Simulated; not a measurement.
# The cost of calculations on Au2F2

Au2F2 has 4 atoms, and is taken here as neutral and with spin multiplicity 1. A run at the PBE0-D4/def2-TZVPD level (166 basis functions) took 5.5 s, on 4 threads of an Intel Xeon at 2.5 GHz, building on an earlier run.

Neighbour distances: Au–Au 2.49 Å, Au–F 2.01 Å. Single points, run with an electronic-structure code. Settings: def2-TZVPD (166 functions); no search from other starts; core potential; started from an earlier run. Each run used 4 threads of an Intel Xeon at 2.5 GHz.
- PBE-D4: 3.1 s; energy −471.10980 hartree, HOMO–LUMO gap 0.38 eV
- r²SCAN-D4: 6.0 s; energy −471.23534 hartree, HOMO–LUMO gap 0.68 eV
- PBE0-D4: 5.5 s; energy −470.97888 hartree, HOMO–LUMO gap 2.63 eV

No ratio to PBE-D4 is drawn for r²SCAN-D4 or PBE0-D4, because of a start from an earlier run.

The PBE0-D4 run was launched with `dft run in.yaml --threads 4 --pin off --events-out ev --progress --plain --max-ram 3916MiB`.

Times are wall-clock times, each measured once on a host shared with other jobs, which makes it rough. The times of the program are those of a development build of December 2026. The results hold for the settings shown, and need not be converged.
